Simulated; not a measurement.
Timings for C4H4BF3O: r²SCAN, CCSD(T) and more

C4H4BF3O (SMILES CC1=[O+][B-](F)(F)C(F)=C1) has 13 atoms, and is taken here as neutral and with spin multiplicity 1. A run at the CCSD(T)/def2-SVP level (146 basis functions) finished in 62 s, on 4 threads of an Arm Neoverse V1. Every run below took under five minutes.

Neighbour distances include: C–F 1.31 Å, C–O 1.27 Å, B–F 1.36 Å, B–O 1.62 Å. Single points, run with an electronic-structure code. Each one ran with 4 threads of an Arm Neoverse V1.

Method   Basis                       Energy (hartree)  Correlation energy (hartree)  Wall time  Notes
MP2      def2-TZVPP (335 functions)  −553.71995        −1.69303                      16 s       9 frozen orbitals
CCSD(T)  def2-SVP (146 functions)    −552.77030        −1.40745                      62 s       9 frozen orbitals

No ratio is drawn from the two times, since the runs differ in settings.

Another geometry was used too. Neighbour distances include: C–F 1.32 Å, C–O 1.25 Å, B–F 1.35 Å, B–O 1.62 Å. Single point, computed with an electronic-structure code. Settings: def2-SVP (146 functions); no search from other starts. r²SCAN-D4 took 2.3 s on 4 threads of an Arm Neoverse V1. Result: energy −553.87610 hartree.

The CCSD(T)/def2-SVP run was launched with:
    dft run input.yaml --threads 4 --pin off --max-ram 7830MiB --events-out events.jsonl --progress --plain --runs-dir runs

Times are wall-clock times, each measured once on a shared host, where other jobs can slow it. The times of the program are those of a development build of December 2026. Unless noted, its times include a search for a lower state from other starts. Results belong to these settings; their convergence is not shown here.
